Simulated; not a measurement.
# The cost of calculations on C5H9BN2

C5H9BN2 (SMILES C#CCB1NCCN1) has 17 atoms, and is taken here as neutral and with spin multiplicity 1. A run at the r²SCAN-D4/def2-SVP level (157 basis functions) needed 2.1 s, on 4 threads of an Arm Neoverse V1. Every run below took under ten seconds.

Neighbour distances include: C–N 1.45 Å, C–C 1.20 to 1.54 Å, B–N 1.40 to 1.41 Å, B–C 1.60 Å. Single points, run with an electronic-structure code. Hardware for each run: 4 threads of an Arm Neoverse V1.
- r²SCAN-D4 (def2-SVP, 157 functions; no search from other starts): 2.1 s; energy −329.86981 hartree
- HF (STO-3G, 49 functions): 0.22 s; energy −324.15163 hartree

No cost ratio is given, since the runs differ in settings.

The r²SCAN-D4/def2-SVP run was launched with `dft run input.yaml --threads 4 --pin off --max-ram 7830MiB --events-out events.jsonl --progress --plain --runs-dir runs`.

Each time is the wall time of a single run on a shared host, where other jobs can slow it. The times of the program are those of a development build of December 2026. Unless noted, its times include a search for a lower state from other starts. Results belong to these settings; their convergence is not shown here.
